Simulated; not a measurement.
# C3H10AlClO at 3 levels of theory: results, times and hardware

C3H10AlClO (SMILES CC[OH+][AlH-]([CH3])[Cl]) has 16 atoms, and is taken here as neutral and with spin multiplicity 1. A run at the CCSD(T)/def2-SVP level (142 basis functions) needed 34 s, on 2 threads of an Arm Neoverse V2. Every run below took under a minute.

Neighbour distances include: Al–Cl 2.17 Å, Al–O 1.98 Å, Al–C 1.96 Å, C–O 1.44 Å. Single points, run with an electronic-structure code. Each run used 2 threads of an Arm Neoverse V2.

| Method | Basis | Energy (hartree) | Correlation energy (hartree) | Wall time | Notes |
| --- | --- | --- | --- | --- | --- |
| MP2 | def2-TZVPP (348 functions) | −896.96618 | −1.05591 | 14 s | 14 frozen orbitals |
| CCSD(T) | def2-SVP (142 functions) | −896.37466 | −0.92568 | 34 s | 14 frozen orbitals |

No cost ratio is given, since the runs differ in settings.

Another geometry was used too. Neighbour distances include: Al–Cl 2.05 Å, Al–O 1.93 Å, Al–C 2.00 Å, C–O 1.43 Å. Single point, computed with an electronic-structure code. Settings: def2-SVP (142 functions); no search from other starts. r²SCAN-D4 took 2.9 s on 2 threads of an Arm Neoverse V2. Result: energy −897.74757 hartree, HOMO–LUMO gap 6.16 eV.

The CCSD(T)/def2-SVP run was launched with `dft run input.yaml --threads 2 --pin off --max-ram 6090MiB --events-out events.jsonl --progress --plain --runs-dir runs`.

Each time is the wall time of a single run on a host shared with other jobs, which makes it rough. The program was a development build of December 2026, and later builds may differ in speed. Unless noted, its times include a search for a lower state from other starts. The results hold for the settings shown, and need not be converged.
